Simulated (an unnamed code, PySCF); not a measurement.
# What r²SCAN and CCSD(T) cost for C7H6Cl2

C7H6Cl2 (SMILES ClC(Cl)C=C1C=CC=C1) has 15 atoms, and is taken here as neutral and with spin multiplicity 1. A run at the CCSD(T)/def2-SVP level (164 basis functions) took 50 s in the unnamed code, on 4 threads of an Arm Neoverse V2.

Neighbour distances: C–Cl 1.79 Å, C–C 1.35 to 1.48 Å, C–H 1.09 Å. Single points, computed with the unnamed code. Each run used 4 threads of an Arm Neoverse V2.

| Method | Basis | Energy (hartree) | Correlation energy (hartree) | Wall time | Notes |
| --- | --- | --- | --- | --- | --- |
| MP2 | def2-TZVPP (385 functions) | −1189.11623 | −1.48727 | 15 s | 17 frozen orbitals |
| CCSD(T) | def2-SVP (164 functions) | −1188.31680 | −1.30167 | 50 s | 17 frozen orbitals |

No ratio is drawn from the two times, since the runs differ in settings.

Another geometry was used too. Neighbour distances: C–Cl 1.79 Å, C–C 1.34 to 1.48 Å, C–H 1.07 to 1.09 Å. NMR calculation with field gradients and a triplet excitation, computed with PySCF 2.14.0 (with in-house routines). Settings: pcSseg-1 (197 functions); density fitting; PBE0. Result: mean C shielding 55.8 ppm, mean H shielding 25.14 ppm, HOMO–LUMO gap 4.27 eV.

Neighbour distances: C–Cl 1.79 Å, C–C 1.34 to 1.48 Å, C–H 1.07 to 1.09 Å. Single point, computed with the unnamed code. Settings: def2-SVP (164 functions); no search from other starts. r²SCAN-D4 took 2.2 s on 4 threads of an Arm Neoverse V2. Result: energy −1189.99643 hartree.

The CCSD(T)/def2-SVP run was launched with `dft run input.yaml --threads 4 --pin off --max-ram 7830MiB --events-out events.jsonl --progress --plain --runs-dir runs`.

Each time is the wall time of a single run on a host shared with other jobs, which makes it rough. The times of the unnamed code are those of a development build of December 2026. Unless noted, its times include a search for a lower state from other starts. The results hold for the settings shown, and need not be converged.
